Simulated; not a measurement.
How long does CCSD(T) take for C7H6N2?

C7H6N2 (SMILES C#Cc1cn[nH]c1C=C) has 15 atoms, and is taken here as neutral and with spin multiplicity 1. A run at the CCSD(T)/def2-SVP level (156 basis functions) finished in 3.6 min, on 2 threads of an AMD EPYC (Zen 3).

Neighbour distances include: N–N 1.33 Å, C–N 1.32 to 1.36 Å, C–C 1.21 to 1.45 Å, N–H 1.01 Å. Single points, computed with an electronic-structure code. Each run used 2 threads of an AMD EPYC (Zen 3).

Method   Basis                       Energy (hartree)  Correlation energy (hartree)  HOMO–LUMO gap (eV)  Dipole (D)  Wall time  Notes
PBE0     def2-SVPD (228 functions)   −379.05163        –                             5.12                2.19        29 s       also forces
MP2      def2-TZVPP (363 functions)  −378.98560        −1.48980                      –                   –           82 s       9 frozen orbitals
CCSD(T)  def2-SVP (156 functions)    −378.40003        −1.32549                      –                   –           3.6 min    9 frozen orbitals

No ratio to PBE0/def2-SVPD is drawn for MP2/def2-TZVPP or CCSD(T)/def2-SVP, since the runs differ in settings.

Another geometry was used too. Neighbour distances include: N–N 1.33 Å, C–N 1.32 to 1.36 Å, C–C 1.20 to 1.44 Å, N–H 1.01 Å. Single point, computed with an electronic-structure code. Settings: def2-SVP (156 functions); no search from other starts. r²SCAN-D4 took 9.0 s on 2 threads of an AMD EPYC (Zen 3). Result: energy −379.25641 hartree, HOMO–LUMO gap 3.68 eV.

The CCSD(T)/def2-SVP run was launched with:
    dft run input.yaml --threads 2 --pin off --max-ram 5220MiB --events-out events.jsonl --progress --plain --runs-dir runs

Times are wall-clock times, each measured once on a shared host, where other jobs can slow it. The program was a development build of December 2026, and later builds may differ in speed. Unless noted, its times include a search for a lower state from other starts. Results belong to these settings; their convergence is not shown here.
